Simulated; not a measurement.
# The cost of calculations on MgCd3O4

The system is a crystal of composition MgCd3O4. A run at the r²SCAN level (8 atoms, 8×8×8 k mesh) finished in 19 s, on 2 threads of an Arm Neoverse V2. Every run below took under a minute.

Cell: 8 atoms, space group I4/mmm, edges of 5.669 Å, angles of 132.2°, 132.2° and 69.9°, 12.26 Å³ per atom. Single points with forces, stress and bands on a path, run with an electronic-structure code. Settings: an 8×8×8 k mesh; no spin polarisation. Each one ran with 2 threads of an Arm Neoverse V2.

| Method | Basis | Gap (eV) | Pressure (GPa) | Largest force (eV/Å) | Wall time |
| --- | --- | --- | --- | --- | --- |
| PBE | PAW, 420 eV | none | 5.2 | 0.044 | 8.4 s |
| r²SCAN | PAW, 500 eV | 0.50 | 0.0 | 0.003 | 19 s |

No cost ratio is given, since the runs differ in settings.

The r²SCAN run was launched with `dft run input.yaml --threads 2 --pin off --max-ram 3686MiB --backend cpu --events-out ev --progress --plain --runs-dir out`.

Each time is the wall time of a single run on a shared host, where other jobs can slow it. The times of the program are those of a development build of December 2026. Gaps are read on the k mesh, which can miss the band edges. Results belong to these settings; their convergence is not shown here.
